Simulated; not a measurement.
# C6H8OS: results and run times by method

C6H8OS (SMILES CC=C=CC(=O)CS) has 16 atoms, and is taken here as neutral and with spin multiplicity 3, which need not be its ground state. A run at the PBE0/def2-SVPD level (234 basis functions) needed 30 s, on 2 threads of an Intel Xeon 6975P-C (Granite Rapids). Every run below took under a minute.

Neighbour distances include: C–S 1.83 Å, C–O 1.21 Å, C–C 1.31 to 1.53 Å, S–H 1.35 Å. Single point, computed with an electronic-structure code. Settings: def2-SVPD (234 functions); unrestricted. PBE0 took 30 s on 2 threads of an Intel Xeon 6975P-C (Granite Rapids). Result: energy −705.85475 hartree.

Another geometry was used too. Neighbour distances include: C–S 1.82 Å, C–O 1.21 Å, C–C 1.29 to 1.52 Å, S–H 1.33 Å. Single point, run with an electronic-structure code. Settings: def2-SVP (156 functions); unrestricted; no search from other starts. r²SCAN-D4 took 5.1 s on 2 threads of an Intel Xeon 6975P-C (Granite Rapids). Result: energy −706.12908 hartree.

The PBE0/def2-SVPD run was launched with `dft run input.yaml --threads 2 --pin off --max-ram 5220MiB --events-out events.jsonl --progress --plain --runs-dir runs`.

Times are wall-clock times, each measured once on a shared host, where other jobs can slow it. The times of the program are those of a development build of December 2026. Unless noted, its times include a search for a lower state from other starts. The results hold for the settings shown, and need not be converged.
